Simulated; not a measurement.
# CH5ClGaN: results and run times by method

CH5ClGaN has 9 atoms, and is taken here as neutral and with spin multiplicity 1. A run at the CCSD(T)/def2-TZVPP level (222 basis functions) took 3.0 min, on 4 threads of an Arm Neoverse N1.

Neighbour distances include: Ga–Cl 2.14 Å, Ga–N 2.03 Å, Ga–C 1.90 Å, N–H 1.01 to 1.26 Å. The geometry comes from a search for a transition state. Single points, computed with an electronic-structure code. Hardware for each run: 4 threads of an Arm Neoverse N1.

| Method | Basis | Energy (hartree) | Correlation energy (hartree) | HOMO–LUMO gap (eV) | Wall time | Notes |
| --- | --- | --- | --- | --- | --- | --- |
| BLYP-D4 | def2-TZVPP (222 functions) | −2481.00050 | – | – | 3.0 s |  |
| PBE-D4 | def2-TZVPP (222 functions) | −2480.36850 | – | – | 3.0 s |  |
| B97M-V | def2-TZVPP (222 functions) | −2480.46028 | – | – | 14 s |  |
| r²SCAN-D4 | def2-TZVPP (222 functions) | −2480.86799 | – | – | 6.5 s |  |
| HF | STO-3G (42 functions) | −2449.45252 | – | – | 0.25 s |  |
| B3LYP-D4 | def2-TZVPP (222 functions) | −2481.03964 | – | – | 4.0 s |  |
| PBE0-D4 | def2-TZVPP (222 functions) | −2480.44746 | – | 4.66 | 4.7 s |  |
| ωB97M-V | def2-TZVPP (222 functions) | −2480.78021 | – | – | 14 s |  |
| PBE-QIDH | def2-TZVPP (222 functions) | −2480.00638 | – | – | 8.0 s | 16 frozen orbitals |
| MP2 | def2-QZVPP (423 functions) | −2479.17571 | −1.12984 | – | 30 s | 16 frozen orbitals |
| RPA@PBE | def2-TZVPP (222 functions) | −2479.25308 | −1.32830 | – | 8.5 s | 16 frozen orbitals |
| CCSD(T) | def2-TZVPP (222 functions) | −2478.88748 | −0.89855 | – | 3.0 min | 16 frozen orbitals |

On like hardware and at like settings, PBE-QIDH/def2-TZVPP took about 2.7 times as long as PBE-D4/def2-TZVPP, RPA@PBE/def2-TZVPP about 2.8 times and CCSD(T)/def2-TZVPP about 59 times. No ratio to PBE-D4/def2-TZVPP is drawn for MP2/def2-QZVPP, since the runs differ in settings.

The CCSD(T)/def2-TZVPP run was launched with `dft run in.yaml --threads 4 --pin off --events-out ev --progress --plain --max-ram 9574MiB`.

Times are wall-clock times, each measured once on a shared host, where other jobs can slow it. The times of the program are those of a development build of December 2026. Unless noted, its times include a search for a lower state from other starts. The results hold for the settings shown, and need not be converged.
